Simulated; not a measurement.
# CH3NSe: results and run times by method

CH3NSe has 6 atoms, and is taken here with a charge of +1 and with spin multiplicity 2. A run at the CCSD(T)/def2-TZVPP level (152 basis functions) took 2.3 min, on 2 threads of an Arm Neoverse V1. Every run below took under five minutes.

Neighbour distances: C–Se 1.78 Å, C–N 1.33 Å, N–H 1.01 Å, C–H 1.09 Å. Single points, run with an electronic-structure code. Settings: unrestricted. Each one ran with 2 threads of an Arm Neoverse V1.

| Method | Basis | Energy (hartree) | Correlation energy (hartree) | Wall time | Notes |
| --- | --- | --- | --- | --- | --- |
| PBE-D4 | def2-TZVPP (152 functions) | −2495.47755 | – | 4.7 s |  |
| r²SCAN-D4 | def2-TZVPP (152 functions) | −2495.88399 | – | 9.0 s |  |
| B3LYP-D4 | def2-TZVPP (152 functions) | −2495.99048 | – | 6.0 s |  |
| PBE0-D4 | def2-TZVPP (152 functions) | −2495.55570 | – | 5.5 s |  |
| ωB97M-V | def2-TZVPP (152 functions) | −2495.77244 | – | 34 s |  |
| B2PLYP | def2-TZVPP (152 functions) | −2495.49130 | – | 16 s | 11 frozen orbitals |
| MP2 | def2-QZVPP (293 functions) | −2494.64831 | −0.91962 | 51 s | 11 frozen orbitals |
| CCSD(T) | def2-TZVPP (152 functions) | −2494.31880 | −0.64177 | 2.3 min | 11 frozen orbitals |

No ratio to PBE-D4/def2-TZVPP is drawn for the higher levels, because of different settings or searches for a lower state.

The CCSD(T)/def2-TZVPP run was launched with `dft run in.yaml --threads 2 --pin off --events-out ev --progress --plain --max-ram 4352MiB`.

Each time is the wall time of a single run on a shared host, where other jobs can slow it. The times of the program are those of a development build of December 2026. Unless noted, its times include a search for a lower state from other starts. Results belong to these settings; their convergence is not shown here.
